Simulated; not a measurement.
# What PBE and CCSD(T) cost for C2H7FN2Si

C2H7FN2Si (SMILES C=NC(F)[SiH2]N) has 13 atoms, and is taken here as neutral and with spin multiplicity 1. A run at the CCSD(T)/def2-TZVPP level (295 basis functions) finished in 3.7 s, on one NVIDIA H100 GPU and 2 threads of an AMD EPYC 7R13 (Zen 3). Every run below took under ten seconds.

Neighbour distances include: Si–N 1.71 Å, Si–C 1.92 Å, C–F 1.41 Å, C–N 1.26 to 1.40 Å. Single points, computed with an electronic-structure code. Each one ran with one NVIDIA H100 GPU and 2 threads of an AMD EPYC 7R13 (Zen 3).

| Method | Basis | Energy (hartree) | Correlation energy (hartree) | HOMO–LUMO gap (eV) | Dipole (D) | Wall time | Notes |
| --- | --- | --- | --- | --- | --- | --- | --- |
| PBE-D4 | def2-TZVPP (295 functions) | −578.92006 | – | 4.48 | 1.42 | 1.9 s | also forces |
| r²SCAN-D4 | def2-TZVPP (295 functions) | −579.21879 | – | 4.95 | 1.46 | 2.0 s | also forces |
| PBE0-D4 | def2-TZVPP (295 functions) | −578.95871 | – | 6.84 | – | 1.6 s |  |
| ωB97M-V | def2-TZVPP (295 functions) | −579.26847 | – | 11.24 | 1.53 | 3.0 s | also forces |
| ωB97X-V | def2-TZVPP (295 functions) | −579.25625 | – | 11.46 | – | 2.3 s |  |
| B2PLYP | def2-TZVPP (295 functions) | −579.06206 | – | – | – | 2.4 s | 10 frozen orbitals |
| MP2 | def2-QZVPP (565 functions) | −578.43148 | −1.19731 | – | – | 3.4 s | 10 frozen orbitals |
| CCSD(T) | def2-TZVPP (295 functions) | −578.41256 | −1.20070 | – | – | 3.7 s | 10 frozen orbitals |

No ratio to PBE-D4/def2-TZVPP is drawn for the higher levels, because of different settings or a GPU on a shared host.

The CCSD(T)/def2-TZVPP run was launched with `dft run in.yaml --threads 2 --pin off --events-out ev --progress --plain --max-ram 22528MiB --backend cuda --devices 0, --max-vram 18GiB`.

Each time is the wall time of a single run on a host shared with other jobs, which makes it rough. Other jobs may have used the GPU too. The program was a development build of December 2026, and later builds may differ in speed. Unless noted, its times include a search for a lower state from other starts. The results hold for the settings shown, and need not be converged.
